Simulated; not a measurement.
How long does HSE06 take for In27P26?

The system is a supercell of composition In27P26 with a charge of +3 per cell. A run at the HSE06 level (53 atoms, 1×1×1 shifted k mesh) needed 55 s, on one NVIDIA H100 GPU and 2 threads of an AMD EPYC 7R13 (Zen 3), building on an earlier run.

Cell: 53 atoms, edges of 12.532 Å, angles of 60°, 26.26 Å³ per atom. Single points with forces, computed with an electronic-structure code. Settings: no spin polarisation. Hardware for each run: one NVIDIA H100 GPU and 2 threads of an AMD EPYC 7R13 (Zen 3).

Method  Basis        k mesh         Gap (eV)  Largest force (eV/Å)  Wall time  Notes
PBE     PAW, 420 eV  2×2×2 shifted  0.82      0.032                 25 s       started from an earlier run; also populations and analysis of states
r²SCAN  PAW, 500 eV  2×2×2 shifted  0.96      0.074                 31 s
HSE06   PAW, 420 eV  1×1×1 shifted  –         0.172                 55 s       started from an earlier run; also populations and analysis of states

No ratio to PBE is drawn for r²SCAN or HSE06, since the runs differ in settings. At one k point in this cell, the results of HSE06 may be off.

Each time is the wall time of a single run on a shared host, where other jobs can slow it. Other jobs may have used the GPU too. The times of the program are those of a development build of December 2026. Gaps lie between the cell's highest filled and lowest empty level on the k mesh. The results hold for the settings shown, and need not be converged.
